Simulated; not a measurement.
The cost of calculations on CuNH3Cl

CuNH3Cl has 6 atoms, and is taken here as neutral and with spin multiplicity 3, which need not be its ground state. A run at the r²SCAN-D4/def2-SVP level (78 basis functions) finished in 1.5 s, on 2 threads of an Intel Xeon 6975P-C (Granite Rapids).

Neighbour distances: Cu–Cl 2.11 Å, Cu–N 1.68 Å, Cl–H 1.28 Å. No bond of normal length joins CuNHCl, H and H, which come within 0.78 Å. Single points, computed with an electronic-structure code. Settings: unrestricted. Each run used 2 threads of an Intel Xeon 6975P-C (Granite Rapids).

Method     Basis                    Energy (hartree)  Wall time  Notes
r²SCAN-D4  def2-SVP (78 functions)  −2156.61337       1.5 s      no search from other starts
HF         STO-3G (35 functions)    −2130.40510       2.0 s

No ratio is drawn from the two times, since the runs differ in settings. ⟨S²⟩ of the unrestricted determinant reaches 3.86, against 2.00 for a pure spin state.

The r²SCAN-D4/def2-SVP run was launched with:
    dft run input.yaml --threads 2 --pin off --max-ram 5220MiB --events-out events.jsonl --progress --plain --runs-dir runs

Each time is the wall time of a single run on a shared host, where other jobs can slow it. The times of the program are those of a development build of December 2026. Unless noted, its times include a search for a lower state from other starts. Results belong to these settings; their convergence is not shown here.
